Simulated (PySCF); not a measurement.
# Timings for CNPb: BLYP, PBE0 and more

CNPb has 3 atoms, and is taken here with a charge of +1 and with spin multiplicity 1. A run at the PBE0 level (54 basis functions) finished in 2.4 s in PySCF, on 2 threads of an Intel Xeon Platinum 8259CL (Cascade Lake), building on an earlier run. Every run below took under ten seconds.

Neighbour distances: Pb–N 2.12 Å, C–N 1.20 Å. Single points with forces, computed with PySCF 2.14.0. Settings: Pb def2-SVP with ECP60, N def2-SVP, C def2-SVP (54 functions); density fitting; started from an earlier run. Hardware for each run: 2 threads of an Intel Xeon Platinum 8259CL (Cascade Lake).

| Method | Energy (hartree) | HOMO–LUMO gap (eV) | Wall time |
| --- | --- | --- | --- |
| BLYP | −285.30711 | 1.46 | 2.9 s |
| BP86 | −285.48601 | 1.53 | 2.7 s |
| M06-L | −285.45909 | 2.06 | 3.3 s |
| PBE0 | −285.22537 | 3.71 | 2.4 s |

No ratio to BLYP is drawn for M06-L or PBE0, because of a start from an earlier run.

The PBE0 run was launched with `OMP_NUM_THREADS=2 python run.py`.

Each time is the wall time of a single run on a shared host, where other jobs can slow it. Results belong to these settings; their convergence is not shown here.
